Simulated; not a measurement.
How long does HSE06 take for ScGaO3?

The system is a crystal of composition ScGaO3. A run at the HSE06 level (10 atoms, 6×6×4 k mesh) needed 2.5 min, on one NVIDIA H100 GPU and 2 threads of an AMD EPYC 7R13 (Zen 3). Every run below took under ten minutes.

Cell: 10 atoms, space group Cm, edges of 6.530, 6.530 and 6.037 Å, angles of 104.3°, 104.3° and 28.1°, 11.72 Å³ per atom. Single points with forces, stress and bands on a path, computed with an electronic-structure code. Settings: no spin polarisation.

Method  Basis        k mesh  Gap (eV)  Pressure (GPa)  Largest force (eV/Å)  Wall time  Hardware                                            Notes
PBE     PAW, 420 eV  8×8×4   3.05      5.2             0.281                 27 s       2 threads, AMD EPYC 7R13 (Zen 3)                    also fields on a grid
r²SCAN  PAW, 500 eV  8×8×4   3.66      0.0             0.002                 39 s       2 threads, AMD EPYC 7R13 (Zen 3)
HSE06   PAW, 420 eV  6×6×4   4.75      −0.2            0.157                 2.5 min    1 × NVIDIA H100 + 2 threads, AMD EPYC 7R13 (Zen 3)
PBE0    PAW, 420 eV  6×6×4   5.48      −0.3            0.148                 2.1 min    1 × NVIDIA H100 + 2 threads, AMD EPYC 7R13 (Zen 3)  also fields on a grid

No ratio to PBE is drawn for r²SCAN, HSE06 or PBE0, since the runs differ in hardware or settings.

Starting cell: 10 atoms, space group Cm, edges of 6.614, 6.614 and 6.089 Å, angles of 104.1°, 104.1° and 28°, 12.11 Å³ per atom. Relaxation of cell and atoms, computed with an electronic-structure code. Settings: plane waves to 500 eV with PAW; an 8×8×4 k mesh; no spin polarisation. r²SCAN took 4.9 min on 2 threads of an AMD EPYC 7R13 (Zen 3). Result: relaxed volume 11.72 Å³/atom, gap 3.66 eV.

The r²SCAN (relaxation) run was launched with:
    dft run input.yaml --threads 2 --pin off --max-ram 18432MiB --backend cpu --events-out ev --progress --plain --runs-dir out

Each time is the wall time of a single run on a host shared with other jobs, which makes it rough. Other jobs may have used the GPU too. The program was a development build of December 2026, and later builds may differ in speed. Gaps are read on the k mesh, which can miss the band edges. Results belong to these settings; their convergence is not shown here.
